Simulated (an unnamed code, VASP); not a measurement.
How long does r²SCAN take for Pb2I2F2?

The system is a slab of composition Pb2I2F2. A run at the r²SCAN level (6 atoms, 6×6×1 k mesh) finished in 15 min in VASP, with 1 MPI rank on an Intel Xeon Platinum 8259CL (Cascade Lake).

Starting cell: 6 atoms, edges of 4.237, 4.237 and 22.932 Å, angles of 90°. Relaxation of the atoms and part of the cell, run with the unnamed code. Settings: plane waves to 600 eV with PAW; an 8×8×1 k mesh; no spin polarisation. PBE-D3(BJ) result: gap 2.36 eV.

Another structure of this composition: 6 atoms, edges of 4.237, 4.237 and 20.932 Å, angles of 90°. Single point with forces and stress, run with VASP 6.6.1. Settings: plane waves to 520 eV with PAW (F, I, Pb_d); a 6×6×1 k mesh; no spin polarisation. r²SCAN took 15 min with 1 MPI rank on an Intel Xeon Platinum 8259CL (Cascade Lake). Result: gap 2.69 eV, largest force 0.051 eV/Å.

The time of r²SCAN includes a first step with PBE, which took 2.6 min.

Each step of the r²SCAN run was launched with:
    mpirun -np 1 vasp_std > vasp.out

Times are wall-clock times, each measured once on a host shared with other jobs, which makes it rough. Gaps lie between the cell's highest filled and lowest empty level on the k mesh. The results hold for the settings shown, and need not be converged.
